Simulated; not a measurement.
In33P31: results and run times by method

The system is a supercell of composition In33P31 with a charge of −1 per cell. A run at the HSE06 level (64 atoms, 1×1×1 shifted k mesh) finished in 56 s, on one NVIDIA GB200 GPU and 8 threads of an Arm Neoverse V2. Every run below took under a minute.

Cell: 64 atoms, edges of 11.756 Å, angles of 90°, 25.39 Å³ per atom. Single point with forces, populations and analysis of states, computed with an electronic-structure code. Settings: plane waves to 420 eV with PAW; a 1×1×1 shifted k mesh; spin-polarised; symmetry off. HSE06 took 56 s on one NVIDIA GB200 GPU and 8 threads of an Arm Neoverse V2. Result: largest force 0.159 eV/Å.

At one k point in this cell, the results of HSE06 may be off.

Starting cell: 64 atoms, edges of 11.756 Å, angles of 90°, 25.39 Å³ per atom. Its atoms' positions may differ from those above. Relaxation of the atoms, run with an electronic-structure code. Further output: populations. Settings: plane waves to 420 eV with PAW; a 1×1×1 shifted k mesh; spin-polarised; symmetry off. PBEsol took 6.2 s on one NVIDIA GB200 GPU and 8 threads of an Arm Neoverse V2. Result: gap 0.17 eV, net moment 1.00 μB.

The HSE06 run was launched with:
    dft run in.yaml --threads 8 --pin off --max-ram 118750MiB --runs-dir r --events-out ev --progress --plain --backend cuda --devices 0, --max-vram 170GiB

Times are wall-clock times, each measured once on a shared host, where other jobs can slow it. Other jobs may have used the GPU too. The program was a development build of December 2026, and later builds may differ in speed. With spin, its times can include a search for a lower state. Gaps lie between the cell's highest filled and lowest empty level on the k mesh. Results belong to these settings; their convergence is not shown here.
